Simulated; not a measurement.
# How long does r²SCAN take for Cr2B?

The system is a crystal of composition Cr2B. A relaxation of cell and atoms at the r²SCAN level (12 atoms, 10×10×10 k mesh) finished in 14 min, on 1 thread of a virtual AMD Turin (Zen 5).

Starting cell: 12 atoms, space group Fddd, edges of 8.119, 7.550 and 4.207 Å, angles of 82.1°, 67.1° and 30.9°, 9.24 Å³ per atom. Relaxations of cell and atoms, computed with an electronic-structure code. Settings: no spin polarisation.
- PBE (plane waves to 420 eV with PAW; 6×6×6 mesh): 42 s on 4 threads of an Intel Xeon Platinum 8259CL (Cascade Lake); relaxed volume 9.39 Å³/atom, no gap
- r²SCAN (plane waves to 500 eV with PAW; 10×10×10 mesh): 14 min on 1 thread of a virtual AMD Turin (Zen 5); relaxed volume 9.23 Å³/atom, no gap

No cost ratio is given, since the runs differ in hardware and settings.

The r²SCAN run was launched with `dft run input.yaml --threads 1 --pin off --max-ram 3072MiB --backend cpu --events-out ev --progress --plain --runs-dir out`.

Times are wall-clock times, each measured once on a shared host, where other jobs can slow it. The program was a development build of December 2026, and later builds may differ in speed. Results belong to these settings; their convergence is not shown here.
